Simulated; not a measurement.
What HF and r²SCAN cost for C2HAlSi

C2HAlSi has 5 atoms, and is taken here as neutral and with spin multiplicity 1. A run at the r²SCAN-D4/def2-SVP level (69 basis functions) finished in 3.9 s, on 1 thread of an Intel Xeon at 2.5 GHz (Skylake/Cascade Lake).

Neighbour distances include: Al–Si 2.43 Å, Si–C 1.87 to 2.32 Å, Al–C 2.01 Å, C–C 1.29 Å. Single points, run with an electronic-structure code. Hardware for each run: 1 thread of an Intel Xeon at 2.5 GHz (Skylake/Cascade Lake).

Method     Basis                    Energy (hartree)  HOMO–LUMO gap (eV)  Wall time  Notes
r²SCAN-D4  def2-SVP (69 functions)  −608.24230        1.38                3.9 s      no search from other starts
HF         STO-3G (29 functions)    −599.77027        –                   0.80 s

No cost ratio is given, since the runs differ in settings.

The r²SCAN-D4/def2-SVP run was launched with:
    dft run input.yaml --threads 1 --pin off --max-ram 2610MiB --events-out events.jsonl --progress --plain --runs-dir runs

Times are wall-clock times, each measured once on a shared host, where other jobs can slow it. The times of the program are those of a development build of December 2026. Unless noted, its times include a search for a lower state from other starts. The results hold for the settings shown, and need not be converged.
